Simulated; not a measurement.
Timings for C2H5ClIn: PBE, CCSD(T) and more

C2H5ClIn (SMILES C[CH2][In][Cl]) has 9 atoms, and is taken here as neutral and with spin multiplicity 2. A run at the CCSD(T)/def2-TZVPP level (224 basis functions) finished in 16 s, on one NVIDIA H100 GPU and 2 threads of an AMD EPYC 7R13 (Zen 3). Every run below took under a minute.

Neighbour distances: In–Cl 2.40 Å, In–C 2.27 Å, C–C 1.51 Å, C–H 1.09 to 1.10 Å. Single points, run with an electronic-structure code. Settings: unrestricted; core potential.

Method     Basis                       Energy (hartree)  Correlation energy (hartree)  Dipole (D)  Wall time  Hardware                                            Notes
PBE-D4     def2-TZVPP (224 functions)  −729.34021        –                             3.57        8.0 s      2 threads, AMD EPYC 7R13 (Zen 3)                    also forces
r²SCAN-D4  def2-TZVPP (224 functions)  −729.62663        –                             3.73        20 s       2 threads, AMD EPYC 7R13 (Zen 3)                    also forces
B3LYP-D4   def2-TZVPP (224 functions)  −729.73510        –                             3.76        15 s       2 threads, AMD EPYC 7R13 (Zen 3)                    also forces
PBE0-D4    def2-TZVPP (224 functions)  −729.38803        –                             –           14 s       2 threads, AMD EPYC 7R13 (Zen 3)
ωB97M-V    def2-TZVPP (224 functions)  −729.50428        –                             3.69        33 s       2 threads, AMD EPYC 7R13 (Zen 3)                    also forces
B2PLYP     def2-TZVPP (224 functions)  −729.21052        –                             –           20 s       2 threads, AMD EPYC 7R13 (Zen 3)                    11 frozen orbitals
MP2        def2-QZVPP (416 functions)  −728.49422        −1.03625                      –           14 s       1 × NVIDIA H100 + 2 threads, AMD EPYC 7R13 (Zen 3)  11 frozen orbitals
CCSD(T)    def2-TZVPP (224 functions)  −728.31482        −0.87456                      –           16 s       1 × NVIDIA H100 + 2 threads, AMD EPYC 7R13 (Zen 3)  11 frozen orbitals

No ratio to PBE-D4/def2-TZVPP is drawn for the higher levels, because of different hardware or settings or searches for a lower state. A busy host probably lengthened the runs of MP2/def2-QZVPP and CCSD(T)/def2-TZVPP.

Neighbour distances at the start: In–Cl 2.44 Å, In–C 2.34 Å, C–C 1.51 Å, C–H 1.11 to 1.12 Å. Geometry optimisation, computed with an electronic-structure code. Settings: def2-TZVP (179 functions); unrestricted; core potential. PBE0-D4 took 35 s on one NVIDIA H100 GPU and 2 threads of an AMD EPYC 7R13 (Zen 3). Result: energy −729.38637 hartree, dipole 3.75 D.

The CCSD(T)/def2-TZVPP run was launched with:
    dft run in.yaml --threads 2 --pin off --events-out ev --progress --plain --max-ram 32768MiB --backend cuda --devices 0, --max-vram 18GiB

Times are wall-clock times, each measured once on a shared host, where other jobs can slow it. Other jobs may have used the GPU too. The program was a development build of December 2026, and later builds may differ in speed. Unless noted, its times include a search for a lower state from other starts. The results hold for the settings shown, and need not be converged.
